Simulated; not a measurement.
# Timings for C2H8SSi2: PBE, CCSD(T) and more

C2H8SSi2 (SMILES CSC1[SiH2][SiH2]1) has 13 atoms, and is taken here as neutral and with spin multiplicity 1. A run at the CCSD(T)/def2-TZVPP level (300 basis functions) took 5.2 min, on 4 threads of an Arm Neoverse V1. Every run below took under ten minutes.

Neighbour distances include: Si–Si 2.24 Å, C–S 1.78 to 1.80 Å, Si–C 1.91 Å, Si–H 1.48 Å. Single points, computed with an electronic-structure code. Each one ran with 4 threads of an Arm Neoverse V1.

| Method | Basis | Energy (hartree) | Correlation energy (hartree) | HOMO–LUMO gap (eV) | Dipole (D) | Wall time | Notes |
| --- | --- | --- | --- | --- | --- | --- | --- |
| PBE-D4 | def2-TZVPP (300 functions) | −1057.64506 | – | 3.89 | 1.24 | 4.2 s | also forces |
| r²SCAN-D4 | def2-TZVPP (300 functions) | −1058.09090 | – | 4.37 | 1.31 | 8.5 s | also forces |
| B3LYP-D4 | def2-TZVPP (300 functions) | −1058.30045 | – | 5.39 | 1.26 | 9.0 s | also forces |
| PBE0-D4 | def2-TZVPP (300 functions) | −1057.74772 | – | 5.80 | – | 6.0 s |  |
| ωB97X-V | def2-TZVPP (300 functions) | −1058.04429 | – | 10.02 | – | 13 s |  |
| B2PLYP | def2-TZVPP (300 functions) | −1057.76489 | – | – | – | 9.5 s | 17 frozen orbitals |
| MP2 | def2-QZVPP (564 functions) | −1056.65400 | −0.82650 | – | – | 39 s | 17 frozen orbitals |
| CCSD(T) | def2-TZVPP (300 functions) | −1056.66926 | −0.87454 | – | – | 5.2 min | 17 frozen orbitals |

At the same numerical settings on the same kind of machine, r²SCAN-D4/def2-TZVPP took about 2.0 times as long as PBE-D4/def2-TZVPP, and B3LYP-D4/def2-TZVPP about 2.1 times. No ratio to PBE-D4/def2-TZVPP is drawn for the other higher levels, since the runs differ in settings.

The CCSD(T)/def2-TZVPP run was launched with `dft run in.yaml --threads 4 --pin off --events-out ev --progress --plain --max-ram 10444MiB`.

Times are wall-clock times, each measured once on a shared host, where other jobs can slow it. The program was a development build of December 2026, and later builds may differ in speed. Unless noted, its times include a search for a lower state from other starts. Results belong to these settings; their convergence is not shown here.
